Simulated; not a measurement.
Timings for Zn4SnN4: PBE and r²SCAN

The system is a periodic cell of composition Zn4SnN4. A run at the r²SCAN level (18 atoms, 5×5×4 k mesh) finished in 6.3 min, on 2 threads of an Intel Xeon at 2.5 GHz (Skylake/Cascade Lake). Every run below took under ten minutes.

Cell: 18 atoms, space group P-1, edges of 5.866, 5.992 and 8.697 Å, angles of 89.8°, 73.7° and 89°, 16.30 Å³ per atom. Single points with forces, stress, populations and field gradients, computed with an electronic-structure code. Settings: a 5×5×4 k mesh; no spin polarisation. Each one ran with 2 threads of an Intel Xeon at 2.5 GHz (Skylake/Cascade Lake).

Method  Basis        Gap (eV)  Pressure (GPa)  Largest force (eV/Å)  Wall time  Notes
PBE     PAW, 420 eV  0.20      −0.5            0.072                 5.0 min    also fields on a grid
r²SCAN  PAW, 500 eV  0.37      −4.2            0.137                 6.3 min

No cost ratio is given, since the runs differ in settings.

The r²SCAN run was launched with:
    dft run input.yaml --threads 2 --pin off --max-ram 5120MiB --backend cpu --events-out ev --progress --plain --runs-dir out

Times are wall-clock times, each measured once on a shared host, where other jobs can slow it. The program was a development build of December 2026, and later builds may differ in speed. Gaps are read on the k mesh, which can miss the band edges. Results belong to these settings; their convergence is not shown here.
